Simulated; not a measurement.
# RbBr3 at 2 levels of theory: results, times and hardware

The system is a crystal of composition RbBr3. A relaxation of cell and atoms at the r²SCAN level (8 atoms, 6×6×6 k mesh) took 96 s, on 1 thread of a virtual AMD Turin (Zen 5). Every run below took under five minutes.

Starting cell: 8 atoms, space group Pm-3n, edges of 6.445 Å, angles of 90°, 33.46 Å³ per atom. Relaxations of cell and atoms, computed with an electronic-structure code. Settings: a 6×6×6 k mesh; no spin polarisation.
- PBE (plane waves to 420 eV with PAW; also fields on a grid): 72 s on 1 thread of an Arm Neoverse V2; relaxed volume 31.27 Å³/atom, no gap
- r²SCAN (plane waves to 500 eV with PAW): 96 s on 1 thread of a virtual AMD Turin (Zen 5); relaxed volume 29.87 Å³/atom, no gap

No ratio is drawn from the two times, since the runs differ in hardware and settings.

The r²SCAN run was launched with `dft run input.yaml --threads 1 --pin off --max-ram 3072MiB --backend cpu --events-out ev --progress --plain --runs-dir out`.

Each time is the wall time of a single run on a shared host, where other jobs can slow it. The program was a development build of December 2026, and later builds may differ in speed. Results belong to these settings; their convergence is not shown here.
